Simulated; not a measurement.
What PBE and RPA@PBE cost for C12H8S2Se3

C12H8S2Se3 (SMILES Sc1ccc(-c2ccc(-c3ccc(S)[se]3)[se]2)[se]1) has 25 atoms, and is taken here as neutral and with spin multiplicity 1. A run at the RPA@PBE/def2-TZVP level (638 basis functions) took 15 s, on one NVIDIA H100 GPU and 2 threads of an AMD EPYC 7R13 (Zen 3), building on an earlier run. Every run below took under a minute.

Neighbour distances include: C–Se 1.89 to 1.91 Å, C–S 1.76 Å, C–C 1.39 to 1.44 Å, S–H 1.36 Å. Single points, computed with an electronic-structure code. Settings: no search from other starts. Each run used one NVIDIA H100 GPU and 2 threads of an AMD EPYC 7R13 (Zen 3).

Method      Basis                      Energy (hartree)  Correlation energy (hartree)  HOMO–LUMO gap (eV)  Dipole (D)  Wall time  Notes
PBE-D4      def2-TZVP (638 functions)  −8461.34541       –                             1.76                –           8.5 s      density fitting; started from an earlier run
r²SCAN-D4   def2-TZVP (638 functions)  −8462.96065       –                             1.91                2.13        8.0 s      density fitting; started from an earlier run; also forces
HF          6-31G (231 functions)      −8452.19786       –                             7.74                –           8.5 s
PBE0-D4     def2-TZVP (638 functions)  −8461.64815       –                             3.10                2.12        7.5 s      density fitting; started from an earlier run; also forces
r²SCANh-D4  def2-TZVP (638 functions)  −8462.91820       –                             2.41                –           8.5 s      density fitting; started from an earlier run
ωB97X-V     def2-TZVP (638 functions)  −8462.35967       –                             6.68                –           9.0 s      density fitting; started from an earlier run
B2PLYP      def2-TZVP (638 functions)  −8461.49171       –                             –                   –           10 s       49 frozen orbitals; density fitting; started from an earlier run
MP2         def2-TZVP (638 functions)  −8456.80495       −3.05504                      –                   –           12 s       49 frozen orbitals; started from an earlier run
RPA@PBE     def2-TZVP (638 functions)  −8458.21484       −4.66508                      –                   –           15 s       49 frozen orbitals; started from an earlier run

No ratio to PBE-D4/def2-TZVP is drawn for the higher levels, because of different settings or a start from an earlier run.

The RPA@PBE/def2-TZVP run was launched with:
    dft run in.yaml --threads 2 --pin off --events-out ev --progress --plain --max-ram 32768MiB --backend cuda --devices 0, --max-vram 18GiB

Times are wall-clock times, each measured once on a shared host, where other jobs can slow it. Other jobs may have used the GPU too. The program was a development build of December 2026, and later builds may differ in speed. The results hold for the settings shown, and need not be converged.
